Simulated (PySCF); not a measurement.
# What PW91 and PBE0 cost for C8H12

C8H12 (SMILES C=CC=CCCC=C) has 20 atoms, and is taken here as neutral and with spin multiplicity 1. An NMR calculation at the PBE0/pcSseg-1 level (196 basis functions) took 28 s in PySCF, on 1 thread of an Intel Xeon Platinum 8488C (Sapphire Rapids). Every run below took under a minute.

Neighbour distances: C–C 1.32 to 1.54 Å, C–H 1.08 to 1.09 Å. NMR calculations with field gradients, run with PySCF 2.14.0 (with in-house routines). Settings: density fitting. Hardware for each run: 1 thread of an Intel Xeon Platinum 8488C (Sapphire Rapids).
- PW91 (cc-pVDZ, 172 functions; also a triplet excitation and fields on a grid): 47 s; mean C shielding 89.0 ppm, mean H shielding 27.10 ppm, HOMO–LUMO gap 3.97 eV
- PBE0 (pcSseg-1, 196 functions): 28 s; mean C shielding 74.3 ppm, mean H shielding 27.09 ppm, HOMO–LUMO gap 5.88 eV

No cost ratio is given, since the runs differ in settings.

Times are wall-clock times, each measured once on a shared host, where other jobs can slow it. The results hold for the settings shown, and need not be converged.
